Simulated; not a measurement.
# What r²SCAN and CCSD(T) cost for CuSi2H3Cl

CuSi2H3Cl (SMILES [SiH3][Si+](Cl)[Cu]) has 7 atoms, and is taken here with a charge of +1 and with spin multiplicity 1. A run at the CCSD(T)/def2-SVP level (100 basis functions) took 9.3 s, on 1 thread of an Intel Xeon 6975P-C (Granite Rapids). Every run below took under a minute.

Neighbour distances: Cu–Si 2.20 Å, Si–Cl 2.05 Å, Si–Si 2.38 Å, Si–H 1.50 Å. Single points, computed with an electronic-structure code. Each run used 1 thread of an Intel Xeon 6975P-C (Granite Rapids).

| Method | Basis | Energy (hartree) | Correlation energy (hartree) | HOMO–LUMO gap (eV) | Wall time | Notes |
| --- | --- | --- | --- | --- | --- | --- |
| PBE0 | def2-TZVPD (207 functions) | −2680.67540 | – | 3.91 | 9.9 s | also forces |
| MP2 | def2-TZVPP (232 functions) | −2679.13258 | −1.25692 | – | 7.8 s | 20 frozen orbitals |
| CCSD(T) | def2-SVP (100 functions) | −2677.99948 | −0.71878 | – | 9.3 s | 20 frozen orbitals |

No ratio to PBE0/def2-TZVPD is drawn for MP2/def2-TZVPP or CCSD(T)/def2-SVP, since the runs differ in settings.

Another geometry was used too. Neighbour distances: Cu–Si 2.29 Å, Si–Cl 2.01 Å, Si–Si 2.41 Å, Si–H 1.47 Å. Single point, computed with an electronic-structure code. Settings: def2-SVP (100 functions); no search from other starts. r²SCAN-D4 took 2.0 s on 1 thread of an Intel Xeon 6975P-C (Granite Rapids). Result: energy −2680.60969 hartree, HOMO–LUMO gap 2.26 eV.

The CCSD(T)/def2-SVP run was launched with `dft run input.yaml --threads 1 --pin off --max-ram 2610MiB --events-out events.jsonl --progress --plain --runs-dir runs`.

Times are wall-clock times, each measured once on a host shared with other jobs, which makes it rough. The times of the program are those of a development build of December 2026. Unless noted, its times include a search for a lower state from other starts. Results belong to these settings; their convergence is not shown here.
